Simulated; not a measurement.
# Timings for Sr8Sn7O24: PBEsol and HSE06

The system is a supercell of composition Sr8Sn7O24. A run at the HSE06 level (39 atoms, 1×1×1 shifted k mesh) finished in 2.4 min, on one NVIDIA H100 GPU and 2 threads of an AMD EPYC 7R13 (Zen 3). Every run below took under five minutes.

Cell: 39 atoms, edges of 8.117 Å, angles of 90°, 13.71 Å³ per atom. Single point with forces, populations and analysis of states, run with an electronic-structure code. Settings: plane waves to 420 eV with PAW; a 1×1×1 shifted k mesh; no spin polarisation; symmetry off. HSE06 took 2.4 min on one NVIDIA H100 GPU and 2 threads of an AMD EPYC 7R13 (Zen 3). Result: gap 0.42 eV, largest force 0.382 eV/Å.

At one k point in this cell, the results of HSE06 may be off.

Starting cell: 39 atoms, edges of 8.117 Å, angles of 90°, 13.71 Å³ per atom. Its atoms' positions may differ from those above. Relaxation of the atoms, run with an electronic-structure code. Further output: populations. Settings: plane waves to 420 eV with PAW; a 1×1×1 shifted k mesh; no spin polarisation; symmetry off. PBEsol took 53 s on one NVIDIA H100 GPU and 2 threads of an AMD EPYC 7R13 (Zen 3). Result: gap 0.04 eV.

The HSE06 run was launched with `dft run in.yaml --threads 2 --pin off --max-ram 19000MiB --runs-dir r --events-out ev --progress --plain --backend cuda --devices 0, --max-vram 18GiB`.

Each time is the wall time of a single run on a shared host, where other jobs can slow it. Other jobs may have used the GPU too. The program was a development build of December 2026, and later builds may differ in speed. Gaps lie between the cell's highest filled and lowest empty level on the k mesh. The 1×1×1 mesh is coarse, and a denser one would cost more. The results hold for the settings shown, and need not be converged.
